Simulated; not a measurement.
# BSi2H7 at 11 levels of theory: results, times and hardware

BSi2H7 (SMILES [SiH3]B[SiH3]) has 10 atoms, and is taken here as neutral and with spin multiplicity 1. A run at the CCSD(T)/def2-TZVPP level (213 basis functions) needed 47 s, on 2 threads of an Intel Xeon Platinum 8375C (Ice Lake). Every run below took under a minute.

Neighbour distances: B–Si 2.01 Å, Si–H 1.49 to 1.50 Å, B–H 1.20 Å. Single points, run with an electronic-structure code. Each one ran with 2 threads of an Intel Xeon Platinum 8375C (Ice Lake).

| Method | Basis | Energy (hartree) | Correlation energy (hartree) | HOMO–LUMO gap (eV) | Dipole (D) | Wall time | Notes |
| --- | --- | --- | --- | --- | --- | --- | --- |
| BLYP-D4 | def2-TZVPP (213 functions) | −607.98823 | – | 3.10 | – | 2.7 s |  |
| revPBE-D4 | def2-TZVPP (213 functions) | −607.89865 | – | 3.09 | – | 2.4 s |  |
| B97M-V | def2-TZVPP (213 functions) | −607.87460 | – | 3.53 | – | 10 s |  |
| r²SCAN-D4 | def2-TZVPP (213 functions) | −607.93232 | – | 3.53 | 0.36 | 5.5 s | also forces |
| HSE06-D4 | def2-TZVPP (213 functions) | −607.70796 | – | 4.35 | – | 3.9 s |  |
| PBE0-D4 | def2-TZVPP (213 functions) | −607.72459 | – | 5.13 | – | 3.6 s |  |
| ωB97X-V | def2-TZVPP (213 functions) | −607.91386 | – | 9.65 | – | 9.5 s |  |
| PBE-QIDH | def2-TZVPP (213 functions) | −607.54277 | – | – | – | 7.5 s | 11 frozen orbitals |
| MP2 | def2-QZVPP (407 functions) | −607.00331 | −0.38072 | – | – | 25 s | 11 frozen orbitals |
| RPA@PBE | def2-TZVPP (213 functions) | −607.29684 | −0.73999 | – | – | 4.9 s | 11 frozen orbitals |
| CCSD(T) | def2-TZVPP (213 functions) | −607.03696 | −0.43355 | – | – | 47 s | 11 frozen orbitals |

At the same numerical settings on the same kind of machine, PBE-QIDH/def2-TZVPP took about 2.8 times as long as BLYP-D4/def2-TZVPP, RPA@PBE/def2-TZVPP about 1.8 times and CCSD(T)/def2-TZVPP about 17 times. No ratio to BLYP-D4/def2-TZVPP is drawn for r²SCAN-D4/def2-TZVPP or MP2/def2-QZVPP, since the runs differ in settings.

The CCSD(T)/def2-TZVPP run was launched with `dft run in.yaml --threads 2 --pin off --events-out ev --progress --plain --max-ram 4352MiB`.

Times are wall-clock times, each measured once on a host shared with other jobs, which makes it rough. The program was a development build of December 2026, and later builds may differ in speed. Unless noted, its times include a search for a lower state from other starts. The results hold for the settings shown, and need not be converged.
